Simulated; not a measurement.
The cost of calculations on Ba8Hf8ZnO24

The system is a supercell of composition Ba8Hf8ZnO24 with a charge of +2 per cell. A run at the HSE06 level (41 atoms, 1×1×1 shifted k mesh) needed 2.8 min, on 7 threads of an Arm Neoverse V2.

Cell: 41 atoms, edges of 8.315 Å, angles of 90°, 14.02 Å³ per atom. Single points with forces, populations and analysis of states, computed with an electronic-structure code. Settings: a 1×1×1 shifted k mesh; no spin polarisation; symmetry off.

Method  Basis        Gap (eV)  Largest force (eV/Å)  Wall time  Hardware
PBE     PAW, 420 eV  4.08      0.124                 16 s       1 × NVIDIA H100 + 2 threads, AMD EPYC 7R13 (Zen 3)
r²SCAN  PAW, 500 eV  4.60      0.272                 18 s       1 × NVIDIA H100 + 2 threads, AMD EPYC 7R13 (Zen 3)
HSE06   PAW, 420 eV  5.66      0.148                 2.8 min    7 threads, Arm Neoverse V2
PBE0    PAW, 420 eV  6.42      0.149                 66 s       1 × NVIDIA H100 + 2 threads, AMD EPYC 7R13 (Zen 3)

No ratio to PBE is drawn for r²SCAN, HSE06 or PBE0, because of different hardware or settings or a GPU on a shared host. From PBE to HSE06 the gap goes from 4.08 to 5.66 eV.

The HSE06 run was launched with:
    dft run in.yaml --threads 7 --pin off --max-ram 13300MiB --runs-dir r --events-out ev --progress --plain

Each time is the wall time of a single run on a shared host, where other jobs can slow it. Other jobs may have used the GPU too. The times of the program are those of a development build of December 2026. Gaps lie between the cell's highest filled and lowest empty level on the k mesh. The 1×1×1 mesh is coarse, and a denser one would cost more. Results belong to these settings; their convergence is not shown here.
